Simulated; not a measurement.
# Timings for BSi63: r²SCAN and HSE06

The system is a supercell of composition BSi63 with a charge of +1 per cell. A run at the HSE06 level (64 atoms, 1×1×1 shifted k mesh) needed 35 s, on one NVIDIA GB300 GPU and 8 threads of an Arm Neoverse V2. Every run below took under a minute.

Cell: 64 atoms, edges of 10.866 Å, angles of 90°, 20.04 Å³ per atom. Single points with forces, populations and analysis of states, computed with an electronic-structure code. Settings: a 1×1×1 shifted k mesh; spin-polarised; symmetry off. Hardware for each run: one NVIDIA GB300 GPU and 8 threads of an Arm Neoverse V2.

| Method | Basis | Gap (eV) | Largest force (eV/Å) | Net moment (μB) | Wall time |
| --- | --- | --- | --- | --- | --- |
| r²SCAN | PAW, 500 eV | 0.08 | 0.143 | 1.95 | 7.9 s |
| HSE06 | PAW, 420 eV | – | 0.114 | – | 35 s |

No ratio is drawn from the two times, since the runs differ in settings. At one k point in this cell, the results of HSE06 may be off.

The HSE06 run was launched with `dft run in.yaml --threads 8 --pin off --max-ram 118750MiB --runs-dir r --events-out ev --progress --plain --backend cuda --devices 0,`.

Times are wall-clock times, each measured once on a host shared with other jobs, which makes it rough. Other jobs may have used the GPU too. The program was a development build of December 2026, and later builds may differ in speed. With spin, its times can include a search for a lower state. Gaps lie between the cell's highest filled and lowest empty level on the k mesh. The results hold for the settings shown, and need not be converged.
